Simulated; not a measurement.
# CH8B2: results and run times by method

CH8B2 has 11 atoms, and is taken here as neutral and with spin multiplicity 3, which need not be its ground state. A run at the PBE0-D4/def2-TZVP level (141 basis functions) finished in 2.4 s, on 4 threads of an Arm Neoverse V1. Every run below took under ten seconds.

Neighbour distances: B–C 1.57 Å, B–B 1.77 Å, C–H 1.09 Å, B–H 1.19 to 1.34 Å. Single points, run with an electronic-structure code. Settings: def2-TZVP (141 functions); unrestricted; no search from other starts. Each one ran with 4 threads of an Arm Neoverse V1.

| Method | Energy (hartree) | Wall time | Notes |
| --- | --- | --- | --- |
| PBE-D4 | −92.26288 | 1.6 s | started from an earlier run |
| r²SCAN-D4 | −92.34610 | 2.8 s | started from an earlier run |
| PBE0-D4 | −92.27443 | 2.4 s |  |

No ratio to PBE-D4 is drawn for r²SCAN-D4 or PBE0-D4, because of different settings or a start from an earlier run.

The PBE0-D4 run was launched with `dft run in.yaml --threads 4 --pin off --events-out ev --progress --plain --max-ram 3916MiB`.

Times are wall-clock times, each measured once on a shared host, where other jobs can slow it. The times of the program are those of a development build of December 2026. The results hold for the settings shown, and need not be converged.
